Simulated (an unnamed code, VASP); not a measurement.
# The cost of calculations on PdSb2S4

The system is a crystal of composition PdSb2S4. A relaxation of cell and atoms at the r²SCAN+rVV10 level (7 atoms, 4×4×6 k mesh) finished in 30 min in VASP, with 1 MPI rank on an AMD EPYC (Zen 5).

Starting cell: 7 atoms, space group P4/mmm, edges of 6.506, 6.506 and 3.471 Å, angles of 90°, 20.99 Å³ per atom. Relaxation of cell and atoms, computed with VASP 6.6.1. Settings: plane waves to 550 eV with PAW (Pd, S, Sb); a 4×4×6 k mesh; no spin polarisation. r²SCAN+rVV10 took 30 min with 1 MPI rank on an AMD EPYC (Zen 5). Result: relaxed volume 21.34 Å³/atom, no gap.

The time of r²SCAN+rVV10 includes a first relaxation with PBE, which took 6.1 min.

Starting cell: 7 atoms, space group P1, edges of 6.529, 6.463 and 3.506 Å, angles of 90°, 89.4° and 88.1°, 21.12 Å³ per atom. Relaxation of cell and atoms, computed with the unnamed code. Settings: plane waves to 420 eV with PAW; a 4×4×6 k mesh; no spin polarisation; PBEsol. Result: relaxed volume 22.93 Å³/atom, no gap.

Each step of the r²SCAN+rVV10 run was launched with `mpirun -np 1 vasp_std > vasp.out`.

Each time is the wall time of a single run on a shared host, where other jobs can slow it. Results belong to these settings; their convergence is not shown here.
